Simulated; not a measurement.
# C4H8ClFGe: results and run times by method

C4H8ClFGe (SMILES FC1C[CH2][GeH]([Cl])[CH2]1) has 15 atoms, and is taken here as neutral and with spin multiplicity 1. A run at the CCSD(T)/def2-SVP level (160 basis functions) took 69 s, on 4 threads of an Arm Neoverse V1. Every run below took under five minutes.

Neighbour distances include: Ge–Cl 2.19 Å, Ge–C 1.98 Å, C–F 1.39 Å, C–C 1.53 to 1.54 Å. Single points, computed with an electronic-structure code. Each one ran with 4 threads of an Arm Neoverse V1.
- MP2 (def2-TZVPP, 357 functions; 19 frozen orbitals): 14 s; energy −2791.97249 hartree, correlation energy −1.37063 hartree
- CCSD(T) (def2-SVP, 160 functions; 19 frozen orbitals): 69 s; energy −2791.07274 hartree, correlation energy −1.18991 hartree

No ratio is drawn from the two times, since the runs differ in settings.

Another geometry was used too. Neighbour distances include: Ge–Cl 2.11 Å, Ge–C 1.99 to 2.00 Å, C–F 1.38 Å, C–C 1.52 to 1.53 Å. Single point, computed with an electronic-structure code. Settings: def2-SVP (160 functions); no search from other starts. r²SCAN-D4 took 3.6 s on 4 threads of an Arm Neoverse V1. Result: energy −2793.56982 hartree.

The CCSD(T)/def2-SVP run was launched with `dft run input.yaml --threads 4 --pin off --max-ram 7830MiB --events-out events.jsonl --progress --plain --runs-dir runs`.

Each time is the wall time of a single run on a shared host, where other jobs can slow it. The program was a development build of December 2026, and later builds may differ in speed. Unless noted, its times include a search for a lower state from other starts. Results belong to these settings; their convergence is not shown here.
